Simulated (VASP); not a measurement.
How long does r²SCAN take for Pb2S2O?

The system is a slab of composition Pb2S2O. A run at the r²SCAN level (5 atoms, 6×6×1 k mesh) finished in 9.0 min in VASP, with 1 MPI rank on an AMD EPYC (Zen 5).

Cell: 5 atoms, edges of 4.227, 4.227 and 24.194 Å, angles of 90°, 90° and 60°. Single point with forces and stress, run with VASP 6.6.1. Settings: plane waves to 520 eV with PAW (O, Pb_d, S); a 4×4×1 k mesh; no spin polarisation. PBEsol took 3.1 min with 1 MPI rank on an Intel Xeon Platinum 8488C (Sapphire Rapids). Result: gap 0.14 eV, largest force 2.561 eV/Å.

The forces show that the atoms are well away from equilibrium.

Another structure of this composition: 5 atoms, edges of 4.194, 4.194 and 20.137 Å, angles of 90°, 90° and 60°. Single point with forces and stress, computed with VASP 6.6.1. Settings: plane waves to 580 eV with PAW (O, Pb_d, S); a 6×6×1 k mesh; no spin polarisation. r²SCAN took 9.0 min with 1 MPI rank on an AMD EPYC (Zen 5). Result: no gap, largest force 3.880 eV/Å.

The forces show that the atoms are well away from equilibrium. The time of r²SCAN includes a first step with PBE, which took 2.5 min.

Each step of the r²SCAN run was launched with:
    mpirun -np 1 vasp_std > vasp.out

Times are wall-clock times, each measured once on a shared host, where other jobs can slow it. Gaps lie between the cell's highest filled and lowest empty level on the k mesh. The results hold for the settings shown, and need not be converged.
